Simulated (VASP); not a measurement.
# At: results and run times by method

The system is a crystal of composition At. A run at the r²SCAN level (1 atom, 14×14×14 k mesh) needed 3.1 min in VASP, with 1 MPI rank on an Intel Xeon Platinum 8175M (Skylake). Every run below took under five minutes.

Cell: 1 atom, space group Im-3m, edges of 3.731 Å, angles of 109.5°, 39.97 Å³ per atom. Single point, run with VASP 6.6.1. Settings: plane waves to 520 eV with PAW (At); a 14×14×14 k mesh; no spin polarisation. r²SCAN took 3.1 min with 1 MPI rank on an Intel Xeon Platinum 8175M (Skylake). Result: no gap, pressure −0.1 GPa.

The time of r²SCAN includes a first step with PBE, which took 27 s.

Another cell: 1 atom, space group Im-3m, edges of 3.750 Å, angles of 109.5°, 40.61 Å³ per atom. Single point with fields on a grid, computed with VASP 6.6.1. Settings: plane waves to 500 eV with PAW (At); an 11×11×11 k mesh; no spin polarisation. PBE took 12 s with 1 MPI rank on an Intel Xeon Platinum 8375C (Ice Lake). Result: no gap, pressure −0.2 GPa.

Each step of the r²SCAN run was launched with `mpirun -np 1 vasp_std > vasp.out`.

Each time is the wall time of a single run on a host shared with other jobs, which makes it rough. The results hold for the settings shown, and need not be converged.
